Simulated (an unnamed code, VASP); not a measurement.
# What r²SCAN cost for AgHgF3

The system is a crystal of composition AgHgF3. A relaxation of cell and atoms at the r²SCAN+rVV10 level (10 atoms, 6×6×4 k mesh) finished in 42 min in VASP, with 1 MPI rank on an Intel Xeon (Emerald Rapids).

Starting cell: 10 atoms, space group P6_3/mmc, edges of 5.274, 5.274 and 6.714 Å, angles of 90°, 90° and 120°, 16.17 Å³ per atom. Relaxation of cell and atoms, run with VASP 6.6.1. Settings: plane waves to 600 eV with PAW (Ag, F, Hg); a 6×6×4 k mesh; no spin polarisation. r²SCAN+rVV10 took 42 min with 1 MPI rank on an Intel Xeon (Emerald Rapids). Result: relaxed volume 15.99 Å³/atom, gap 0.95 eV.

The time of r²SCAN+rVV10 includes a first step with PBE, which took 2.0 min.

Starting cell: 10 atoms, space group P6_3/mmc, edges of 6.001, 6.001 and 5.346 Å, angles of 90°, 90° and 120°, 16.67 Å³ per atom. Relaxation of cell and atoms, run with the unnamed code. Settings: plane waves to 420 eV with PAW; a 6×6×6 k mesh; no spin polarisation; PBEsol. Result: relaxed volume 16.17 Å³/atom, gap 0.64 eV.

Each step of the r²SCAN+rVV10 run was launched with `mpirun -np 1 vasp_std > vasp.out`.

Each time is the wall time of a single run on a shared host, where other jobs can slow it. Gaps are read on the k mesh, which can miss the band edges. Results belong to these settings; their convergence is not shown here.
